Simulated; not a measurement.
# What PBE and PBE0 cost for C4H12Cl2Ga2

C4H12Cl2Ga2 has 20 atoms, and is taken here with a charge of −1 and with spin multiplicity 2. A run at the PBE0-D4/def2-TZVP level (366 basis functions) took 28 s, on 4 threads of an AMD EPYC 9R45 (Zen 5). Every run below took under a minute.

Neighbour distances: Ga–Cl 2.40 Å, Ga–C 1.95 Å, C–H 1.10 Å. Single points, run with an electronic-structure code. Settings: unrestricted; no search from other starts. Each one ran with 4 threads of an AMD EPYC 9R45 (Zen 5).

| Method | Basis | Energy (hartree) | Wall time | Notes |
| --- | --- | --- | --- | --- |
| PBE-D4 | def2-TZVP (366 functions) | −4928.79972 | 16 s | started from an earlier run |
| PBE0-D4 | def2-TZVP (366 functions) | −4928.97741 | 28 s |  |
| ωB97M-V | 6-31G (140 functions) | −4928.75399 | 30 s |  |

No ratio to PBE-D4/def2-TZVP is drawn for PBE0-D4/def2-TZVP or ωB97M-V/6-31G, since the runs differ in settings. The highest filled level lies above zero in at least one run, where the extra charge is then held only by the finite basis.

The PBE0-D4/def2-TZVP run was launched with `dft run in.yaml --threads 4 --pin off --events-out ev --progress --plain --max-ram 6963MiB`.

Times are wall-clock times, each measured once on a shared host, where other jobs can slow it. The program was a development build of December 2026, and later builds may differ in speed. The results hold for the settings shown, and need not be converged.
